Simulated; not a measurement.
Timings for C6H18Hf2S: PBE, PBE0 and more

C6H18Hf2S has 27 atoms, and is taken here as neutral and with spin multiplicity 3, which need not be its ground state. A run at the PBE0-D4/def2-TZVP level (411 basis functions) needed 4.6 min, on 4 threads of an Arm Neoverse V2. Every run below took under five minutes.

Neighbour distances: Hf–Hf 3.78 Å, Hf–S 2.45 Å, Hf–C 2.21 Å, C–H 1.11 Å. Single points, computed with an electronic-structure code. Settings: def2-TZVP (411 functions); unrestricted; no search from other starts; core potential. Hardware for each run: 4 threads of an Arm Neoverse V2.

Method     Energy (hartree)  Wall time  Notes
PBE-D4     −733.30718        27 s       started from an earlier run
r²SCAN-D4  −733.63740        59 s       started from an earlier run
PBE0-D4    −733.29824        4.6 min

No ratio to PBE-D4 is drawn for r²SCAN-D4 or PBE0-D4, because of different settings or a start from an earlier run.

The PBE0-D4 run was launched with:
    dft run in.yaml --threads 4 --pin off --events-out ev --progress --plain --max-ram 6963MiB

Each time is the wall time of a single run on a host shared with other jobs, which makes it rough. The program was a development build of December 2026, and later builds may differ in speed. Results belong to these settings; their convergence is not shown here.
